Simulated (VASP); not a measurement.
IrGa at 3 levels of theory: results, times and hardware

The system is a crystal of composition IrGa. A relaxation of cell and atoms at the r²SCAN level (2 atoms, 14×14×14 k mesh) finished in 4.3 min in VASP, with 1 MPI rank on an Intel Xeon. Every run below took under five minutes.

Starting cell: 2 atoms, space group Pm-3m, edges of 3.004 Å, angles of 90°, 13.55 Å³ per atom. Relaxations of cell and atoms, computed with VASP 6.6.1. Settings: no spin polarisation.

Method  Basis                   k mesh    Relaxed volume (Å³/atom)  Gap (eV)  Wall time  Hardware
LDA     PAW (Ga_d, Ir), 500 eV  16×16×16  13.55                     none      46 s       1 MPI rank, Intel Xeon
PBE     PAW (Ga_d, Ir), 600 eV  6×6×6     14.34                     none      18 s       1 MPI rank, Intel Xeon Platinum 8375C (Ice Lake)
r²SCAN  PAW (Ga_d, Ir), 550 eV  14×14×14  13.91                     none      4.3 min    1 MPI rank, Intel Xeon

No ratio to PBE is drawn for r²SCAN, since the runs differ in hardware and settings. The time of r²SCAN includes a first relaxation with PBE, which took 64 s.

Each step of the r²SCAN run was launched with:
    mpirun -np 1 vasp_std > vasp.out

Times are wall-clock times, each measured once on a host shared with other jobs, which makes it rough. Results belong to these settings; their convergence is not shown here.
